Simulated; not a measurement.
# Ga2H3 at 11 levels of theory: results, times and hardware

Ga2H3 has 5 atoms, and is taken here as neutral and with spin multiplicity 2. A run at the CCSD(T)/def2-TZVPD level (135 basis functions) needed 30 s, on 4 threads of an Arm Neoverse V2, building on an earlier run. Every run below took under a minute.

Neighbour distances: Ga–Ga 2.36 Å, Ga–H 1.56 to 1.57 Å. Single points, computed with an electronic-structure code. Settings: unrestricted; no search from other starts. Each one ran with 4 threads of an Arm Neoverse V2.

| Method | Basis | Energy (hartree) | Correlation energy (hartree) | Dipole (D) | Wall time | Notes |
| --- | --- | --- | --- | --- | --- | --- |
| LDA | def2-TZVP (114 functions) | −3845.36783 | – | – | 0.50 s | started from an earlier run |
| PBE-D4 | def2-TZVP (114 functions) | −3850.86922 | – | – | 1.1 s | started from an earlier run |
| B97M-V | def2-TZVP (114 functions) | −3850.71988 | – | – | 3.7 s | started from an earlier run |
| r²SCAN-D4 | def2-TZVP (114 functions) | −3851.43421 | – | – | 2.4 s | started from an earlier run |
| HSE06-D4 | def2-TZVP (114 functions) | −3850.94708 | – | – | 1.5 s | started from an earlier run |
| PBE0 | cc-pVTZ-DK (128 functions) | −3888.99748 | – | 1.13 | 2.0 s | also forces |
| ωB97X-V | def2-TZVP (114 functions) | −3851.09355 | – | – | 3.9 s | started from an earlier run |
| PBE-QIDH | def2-TZVP (114 functions) | −3850.26151 | – | – | 1.8 s | 18 frozen orbitals; started from an earlier run |
| MP2 | def2-TZVP (114 functions) | −3848.62949 | −0.43241 | – | 0.80 s | 18 frozen orbitals; started from an earlier run |
| RPA@PBE | def2-TZVP (114 functions) | −3848.84585 | −0.70948 | – | 1.3 s | 18 frozen orbitals; started from an earlier run |
| CCSD(T) | def2-TZVPD (135 functions) | −3848.66611 | −0.46795 | – | 30 s | 18 frozen orbitals; started from an earlier run |

No ratio to PBE-D4/def2-TZVP is drawn for the higher levels, because of different settings or a start from an earlier run.

The CCSD(T)/def2-TZVPD run was launched with `dft run in.yaml --threads 4 --pin off --events-out ev --progress --plain --max-ram 3916MiB`.

Times are wall-clock times, each measured once on a host shared with other jobs, which makes it rough. The times of the program are those of a development build of December 2026. Results belong to these settings; their convergence is not shown here.
